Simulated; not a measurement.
# LiGeSiH3ClF at 2 levels of theory: results, times and hardware

LiGeSiH3ClF has 8 atoms, and is taken here as neutral and with spin multiplicity 1. A run at the r²SCAN-D4/def2-SVP level (106 basis functions) finished in 2.1 s, on 2 threads of an Arm Neoverse V2. Every run below took under ten seconds.

Neighbour distances include: Ge–Si 2.43 Å, Ge–F 2.17 Å, Si–Cl 2.23 Å, Li–Cl 2.20 Å. Single points, computed with an electronic-structure code. Hardware for each run: 2 threads of an Arm Neoverse V2.

| Method | Basis | Energy (hartree) | Wall time | Notes |
| --- | --- | --- | --- | --- |
| r²SCAN-D4 | def2-SVP (106 functions) | −2935.27249 | 2.1 s | no search from other starts |
| HF | STO-3G (49 functions) | −2899.14012 | 0.22 s |  |

No ratio is drawn from the two times, since the runs differ in settings.

The r²SCAN-D4/def2-SVP run was launched with `dft run input.yaml --threads 2 --pin off --max-ram 4350MiB --events-out events.jsonl --progress --plain --runs-dir runs`.

Times are wall-clock times, each measured once on a shared host, where other jobs can slow it. The program was a development build of December 2026, and later builds may differ in speed. Unless noted, its times include a search for a lower state from other starts. The results hold for the settings shown, and need not be converged.
